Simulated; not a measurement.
What PBE and PBE0 cost for TiS2

TiS2 has 3 atoms, and is taken here as neutral and with spin multiplicity 1. A run at the PBE0-D4/def2-TZVP level (119 basis functions) took 2.7 s, on 4 threads of an Arm Neoverse V1, building on an earlier run. Every run below took under ten seconds.

Neighbour distances: Ti–S 2.21 Å, S–S 2.07 Å. Single points, computed with an electronic-structure code. Settings: def2-TZVP (119 functions); no search from other starts; started from an earlier run. Hardware for each run: 4 threads of an Arm Neoverse V1.

Method      Energy (hartree)  HOMO–LUMO gap (eV)  Dipole (D)  Wall time  Notes
PBE-D4      −1645.30562       –                   3.18        1.3 s      also forces
B97M-V      −1645.42925       0.32                –           6.0 s
r²SCAN-D4   −1645.76323       0.31                –           2.8 s
PBE0-D4     −1645.36648       2.49                –           2.7 s
r²SCANh-D4  −1645.74294       1.29                –           3.4 s

No ratio to PBE-D4 is drawn for the higher levels, since the runs differ in settings.

The PBE0-D4 run was launched with:
    dft run in.yaml --threads 4 --pin off --events-out ev --progress --plain --max-ram 3916MiB

Each time is the wall time of a single run on a shared host, where other jobs can slow it. The program was a development build of December 2026, and later builds may differ in speed. The results hold for the settings shown, and need not be converged.
